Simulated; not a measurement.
# Timings for AlSiP: PBE, CCSDT(Q) and more

AlSiP has 3 atoms, and is taken here with a charge of +1 and with spin multiplicity 2. A run at the CCSDT(Q)/cc-pVDZ level (54 basis functions) finished in 3.4 min, on 1 thread of an Intel Xeon at 2.5 GHz. Every run below took under five minutes.

Neighbour distances: Si–P 1.98 Å, Al–Si 2.59 Å. Single points, run with an electronic-structure code. Settings: cc-pVDZ (54 functions). Hardware for each run: 1 thread of an Intel Xeon at 2.5 GHz.

| Method | Energy (hartree) | Correlation energy (hartree) | Wall time | Notes |
| --- | --- | --- | --- | --- |
| PBE | −872.47856 | – | 40 s | unrestricted |
| r²SCAN | −872.82340 | – | 75 s | unrestricted; also forces |
| HF | −871.27099 | – | 60 s | unrestricted |
| B3LYP | −872.96699 | – | 39 s | unrestricted |
| PBE0 | −872.54466 | – | 46 s | unrestricted; also forces |
| r²SCAN0 | −872.80673 | – | 78 s | unrestricted |
| B2PLYP | −872.54240 | – | 46 s | 15 frozen orbitals; unrestricted |
| RPA@PBE | −871.63688 | −0.42396 | 49 s | 15 frozen orbitals; unrestricted |
| BCCD(T) | −871.52078 | −0.25731 | 1.7 min | 15 frozen orbitals; restricted open-shell |
| CCSDT(Q) | −871.52362 | −0.26015 | 3.4 min | 15 frozen orbitals; restricted open-shell |

No ratio to PBE is drawn for the higher levels, because of different settings or searches for a lower state. ⟨S²⟩ of the unrestricted determinant reaches 1.34, against 0.75 for a pure spin state. A busy host probably lengthened the runs of PBE, HF and BCCD(T).

The CCSDT(Q) run was launched with `dft run in.yaml --threads 1 --pin off --events-out ev --progress --plain --max-ram 2393MiB`.

Times are wall-clock times, each measured once on a host shared with other jobs, which makes it rough. The times of the program are those of a development build of December 2026. Unless noted, its times include a search for a lower state from other starts. The results hold for the settings shown, and need not be converged.
